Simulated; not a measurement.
# Zn13H30S13: results and run times by method

Zn13H30S13 has 56 atoms, and is taken here as neutral and with spin multiplicity 3, which need not be its ground state. A run at the PBE0-D4/def2-TZVP level (1285 basis functions) finished in 1.8 min, on one NVIDIA H100 GPU and 11 threads of an AMD EPYC 7R13 (Zen 3). Every run below took under five minutes.

Neighbour distances: Zn–Zn 2.72 Å, Zn–S 2.29 to 2.65 Å, Zn–H 1.55 to 1.75 Å, S–H 1.36 to 1.37 Å. Single points, run with an electronic-structure code. Settings: def2-TZVP (1285 functions); unrestricted; no search from other starts; density fitting. Each one ran with one NVIDIA H100 GPU and 11 threads of an AMD EPYC 7R13 (Zen 3).

| Method | Energy (hartree) | Wall time | Notes |
| --- | --- | --- | --- |
| PBE-D4 | −28321.55893 | 28 s | started from an earlier run |
| PBE0-D4 | −28322.21309 | 1.8 min |  |

No cost ratio is given, since the runs differ in settings.

The PBE0-D4 run was launched with `dft run in.yaml --threads 11 --pin off --events-out ev --progress --plain --max-ram 174080MiB --backend cuda --devices 0, --max-vram 75GiB`.

Each time is the wall time of a single run on a shared host, where other jobs can slow it. The program was a development build of December 2026, and later builds may differ in speed. Results belong to these settings; their convergence is not shown here.
